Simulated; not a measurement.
What PBE and MP2 cost for C2H3FGa

C2H3FGa has 7 atoms, and is taken here as neutral and with spin multiplicity 2. A run at the MP2/def2-SVP level (89 basis functions) took 2.9 s, on 1 thread of an Arm Neoverse V1. Every run below took under a minute.

Neighbour distances include: Ga–F 1.76 Å, Ga–C 1.95 Å, C–C 1.31 Å, Ga–H 1.56 Å. Single points, run with an electronic-structure code. Settings: def2-SVP (89 functions); unrestricted. Hardware for each run: 1 thread of an Arm Neoverse V1.

Method  Energy (hartree)  Correlation energy (hartree)  Wall time  Notes
PBE     −2101.76790       –                             3.9 s
r²SCAN  −2102.16614       –                             12 s
HF      −2099.73995       –                             3.3 s
B3LYP   −2102.31253       –                             5.7 s
MP2     −2100.36079       −0.62084                      2.9 s      12 frozen orbitals

No ratio to PBE is drawn for r²SCAN, B3LYP or MP2, because of different settings or searches for a lower state. ⟨S²⟩ of the unrestricted determinant reaches 0.94, against 0.75 for a pure spin state.

The MP2 run was launched with:
    dft run run.yaml --threads 1 --pin off --max-ram 3480MiB --events-out events.jsonl --progress --plain --runs-dir runs

Times are wall-clock times, each measured once on a shared host, where other jobs can slow it. The times of the program are those of a development build of December 2026. Unless noted, its times include a search for a lower state from other starts. Results belong to these settings; their convergence is not shown here.
